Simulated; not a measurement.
# C5H8S at 3 levels of theory: results, times and hardware

C5H8S (SMILES C=CC(=S)CC) has 14 atoms, and is taken here as neutral and with spin multiplicity 1. A run at the CCSD(T)/def2-SVP level (128 basis functions) finished in 11 s, on 2 threads of an Intel Xeon 6975P-C (Granite Rapids).

Neighbour distances: C–S 1.65 Å, C–C 1.35 to 1.54 Å, C–H 1.09 to 1.10 Å. Single points, run with an electronic-structure code. Each one ran with 2 threads of an Intel Xeon 6975P-C (Granite Rapids).
- MP2 (def2-TZVPP, 309 functions; 10 frozen orbitals): 11 s; energy −592.57529 hartree, correlation energy −1.00334 hartree
- CCSD(T) (def2-SVP, 128 functions; 10 frozen orbitals): 11 s; energy −592.13542 hartree, correlation energy −0.91371 hartree

No ratio is drawn from the two times, since the runs differ in settings.

Another geometry was used too. Neighbour distances: C–S 1.64 Å, C–C 1.33 to 1.53 Å, C–H 1.08 to 1.09 Å. Single point, run with an electronic-structure code. Settings: def2-SVP (128 functions); no search from other starts. r²SCAN-D4 took 1.4 s on 2 threads of an Intel Xeon 6975P-C (Granite Rapids). Result: energy −593.08600 hartree.

The CCSD(T)/def2-SVP run was launched with `dft run input.yaml --threads 2 --pin off --max-ram 4350MiB --events-out events.jsonl --progress --plain --runs-dir runs`.

Each time is the wall time of a single run on a host shared with other jobs, which makes it rough. The program was a development build of December 2026, and later builds may differ in speed. Unless noted, its times include a search for a lower state from other starts. The results hold for the settings shown, and need not be converged.
